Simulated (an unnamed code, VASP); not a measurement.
LuLaN2 at 3 levels of theory: results, times and hardware

The system is a crystal of composition LuLaN2. A run at the HSE06 level (4 atoms, 4×4×2 k mesh) took 25 s in the unnamed code, on 4 threads of an Arm Neoverse N1.

Cell: 4 atoms, space group P4/mmm, edges of 3.576, 3.576 and 5.054 Å, angles of 90°, 16.16 Å³ per atom. Single points with forces and stress, run with the unnamed code. Settings: no spin polarisation.

Method  Basis        k mesh  Gap (eV)  Pressure (GPa)  Wall time  Hardware                    Notes
PBE     PAW, 420 eV  8×8×6   none      1.3             4.9 s      2 threads, Arm Neoverse V1  also bands on a path
r²SCAN  PAW, 500 eV  6×6×4   none      0.0             6.7 s      4 threads, Arm Neoverse N1  also fields on a grid
HSE06   PAW, 420 eV  4×4×2   0.40      0.9             25 s       4 threads, Arm Neoverse N1  also fields on a grid

No ratio to PBE is drawn for r²SCAN or HSE06, since the runs differ in hardware and settings.

The cell is the same as above. Single points with forces and stress, run with VASP 6.6.1. Settings: no spin polarisation.

Method  Basis                    k mesh  Gap (eV)  Pressure (GPa)  Hardware
PBE     PAW (La, Lu, N), 600 eV  6×6×4   none      1.2             1 MPI rank, AMD EPYC (Zen 5)
r²SCAN  PAW (La, Lu, N), 660 eV  2×2×2   0.02      −0.9            1 MPI rank, Intel Xeon
HSE06   PAW (La, Lu, N), 520 eV  4×4×2   0.42      1.1             1 MPI rank, AMD EPYC (Zen 5)

Starting cell: 4 atoms, space group P4/mmm, edges of 3.587, 3.587 and 5.065 Å, angles of 90°, 16.29 Å³ per atom. Relaxation of cell and atoms, run with VASP 6.6.1. Settings: plane waves to 660 eV with PAW (La, Lu, N); a 6×6×4 k mesh; no spin polarisation; r²SCAN with 1 MPI rank on an AMD EPYC (Zen 5). Result: relaxed volume 16.17 Å³/atom, no gap.

The HSE06 (unnamed code) run was launched with:
    dft run input.yaml --threads 4 --pin off --max-ram 3686MiB --backend cpu --events-out ev --progress --plain --runs-dir out

Each time is the wall time of a single run on a shared host, where other jobs can slow it. The unnamed code was a development build of December 2026, and later builds may differ in speed. Gaps are read on the k mesh, which can miss the band edges. The 2×2×2 mesh is coarse, and a denser one would cost more. The results hold for the settings shown, and need not be converged.
